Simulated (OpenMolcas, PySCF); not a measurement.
# What BPBE cost for C2H2O4

C2H2O4 has 8 atoms, and is taken here with a charge of +1 and with spin multiplicity 2.

Neighbour distances: C–O 1.20 to 1.32 Å, C–C 1.54 Å, O–H 0.97 Å. Single points, computed with OpenMolcas 26.06. Settings: unrestricted.

| Method | Basis | Energy (hartree) | Wall time | Hardware | Notes |
| --- | --- | --- | --- | --- | --- |
| BPBE | ANO-XS-VDZP (94 functions) | −378.06531 | 30 s | 1 thread, Arm Neoverse V1 | DKH2 |
| HF | ANO-R3 (226 functions) | −376.38388 | 3.1 min | 1 thread, Arm Neoverse V2 | sfX2C; RICD fitting; also forces |

No ratio is drawn from the two times, since the runs differ in hardware and settings.

Another geometry was used too. Neighbour distances: C–O 1.19 to 1.28 Å, C–C 1.62 Å, O–H 0.98 Å. Single point, computed with PySCF 2.14.0 (with in-house routines). Settings: ma-def2-TZVP (222 functions); unrestricted; density fitting. ωB97X-D3(BJ) result: energy −378.17158 hartree.

Times are wall-clock times, each measured once on a shared host, where other jobs can slow it. The results hold for the settings shown, and need not be converged.
